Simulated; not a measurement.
# What PBE and CCSD(T) cost for AuSi3

AuSi3 has 4 atoms, and is taken here with a charge of +1 and with spin multiplicity 1. A run at the CCSD(T)/def2-TZVPP level (182 basis functions) needed 42 s, on 4 threads of an Arm Neoverse V2, building on an earlier run. Every run below took under a minute.

Neighbour distances: Au–Si 2.43 to 2.59 Å, Si–Si 2.27 Å. Single points, run with an electronic-structure code. Settings: no search from other starts; core potential; started from an earlier run. Each run used 4 threads of an Arm Neoverse V2.

| Method | Basis | Energy (hartree) | Correlation energy (hartree) | HOMO–LUMO gap (eV) | Wall time | Notes |
| --- | --- | --- | --- | --- | --- | --- |
| PBE-D4 | def2-TZVP (151 functions) | −1003.55362 | – | 1.31 | 1.4 s |  |
| r²SCAN-D4 | def2-TZVP (151 functions) | −1003.90464 | – | 1.55 | 3.1 s |  |
| HF | def2-TZVP (151 functions) | −1001.25783 | – | 6.81 | 1.0 s |  |
| B3LYP-D4 | def2-TZVP (151 functions) | −1004.03067 | – | 2.37 | 1.8 s |  |
| PBE0-D4 | def2-TZVP (151 functions) | −1003.55750 | – | 2.76 | 1.8 s |  |
| ωB97X-V | def2-TZVP (151 functions) | −1003.70340 | – | 6.35 | 5.5 s |  |
| PBE-QIDH | def2-TZVP (151 functions) | −1003.09415 | – | – | 3.6 s | 15 frozen orbitals |
| MP2 | def2-TZVP (151 functions) | −1002.03549 | −0.77764 | – | 1.4 s | 15 frozen orbitals |
| RPA@PBE | def2-TZVP (151 functions) | −1002.29627 | −1.10231 | – | 2.9 s | 15 frozen orbitals |
| CCSD(T) | def2-TZVPP (182 functions) | −1002.23547 | −0.97662 | – | 42 s | 15 frozen orbitals |

No ratio to PBE-D4/def2-TZVP is drawn for the higher levels, because of different settings or a start from an earlier run.

The CCSD(T)/def2-TZVPP run was launched with `dft run in.yaml --threads 4 --pin off --events-out ev --progress --plain --max-ram 3916MiB`.

Each time is the wall time of a single run on a host shared with other jobs, which makes it rough. The times of the program are those of a development build of December 2026. Results belong to these settings; their convergence is not shown here.
